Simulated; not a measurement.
# The cost of calculations on ScCuSe2

The system is a crystal of composition ScCuSe2. A run at the HSE06 level (8 atoms, 4×4×4 k mesh) took 6.3 min, on 4 threads of an Arm Neoverse V1. Every run below took under ten minutes.

Cell: 8 atoms, space group C2/m, edges of 7.401, 7.401 and 6.718 Å, angles of 116.3°, 116.3° and 30.5°, 20.76 Å³ per atom. Single points with forces, stress and bands on a path, computed with an electronic-structure code. Settings: no spin polarisation. Hardware for each run: 4 threads of an Arm Neoverse V1.

| Method | Basis | k mesh | Gap (eV) | Pressure (GPa) | Largest force (eV/Å) | Wall time | Notes |
| --- | --- | --- | --- | --- | --- | --- | --- |
| PBE | PAW, 420 eV | 8×8×4 | 0.65 | 1.3 | 0.148 | 24 s |  |
| r²SCAN | PAW, 500 eV | 8×8×4 | 0.90 | 0.0 | 0.004 | 47 s | also fields on a grid |
| HSE06 | PAW, 420 eV | 4×4×4 | 1.53 | 0.7 | 0.254 | 6.3 min |  |
| PBE0 | PAW, 420 eV | 4×4×4 | 2.18 | 0.7 | 0.256 | 6.4 min | also fields on a grid |

No ratio to PBE is drawn for r²SCAN, HSE06 or PBE0, since the runs differ in settings.

Starting cell: 8 atoms, space group C2/m, edges of 7.283, 7.283 and 6.597 Å, angles of 116.2°, 116.2° and 30.7°, 19.86 Å³ per atom. Relaxation of cell and atoms, run with an electronic-structure code. Settings: plane waves to 500 eV with PAW; a 6×6×4 k mesh; no spin polarisation. r²SCAN+rVV10 took 3.5 min on 4 threads of an Arm Neoverse V1. Result: relaxed volume 20.40 Å³/atom, gap 0.83 eV.

The HSE06 run was launched with `dft run input.yaml --threads 4 --pin off --max-ram 5529MiB --backend cpu --events-out ev --progress --plain --runs-dir out`.

Each time is the wall time of a single run on a shared host, where other jobs can slow it. The times of the program are those of a development build of December 2026. Gaps are read on the k mesh, which can miss the band edges. The results hold for the settings shown, and need not be converged.
